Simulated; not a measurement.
# B4BiN3 at 2 levels of theory: results, times and hardware

The system is a crystal of composition B4BiN3. A run at the r²SCAN level (8 atoms, 8×8×8 k mesh) took 18 s, on 2 threads of an Arm Neoverse V1. Every run below took under a minute.

Cell: 8 atoms, space group I-42m, edges of 5.032 Å, angles of 130.9°, 130.9° and 72°, 8.90 Å³ per atom. Single points with forces, stress and bands on a path, run with an electronic-structure code. Settings: an 8×8×8 k mesh; no spin polarisation. Each run used 2 threads of an Arm Neoverse V1.
- PBE (plane waves to 420 eV with PAW): 9.4 s; no gap, pressure 2.1 GPa, largest force 0.351 eV/Å
- r²SCAN (plane waves to 500 eV with PAW): 18 s; gap 0.09 eV, pressure 0.0 GPa, largest force 0.000 eV/Å

No cost ratio is given, since the runs differ in settings.

The r²SCAN run was launched with `dft run input.yaml --threads 2 --pin off --max-ram 3686MiB --backend cpu --events-out ev --progress --plain --runs-dir out`.

Each time is the wall time of a single run on a shared host, where other jobs can slow it. The program was a development build of December 2026, and later builds may differ in speed. Gaps are read on the k mesh, which can miss the band edges. The results hold for the settings shown, and need not be converged.
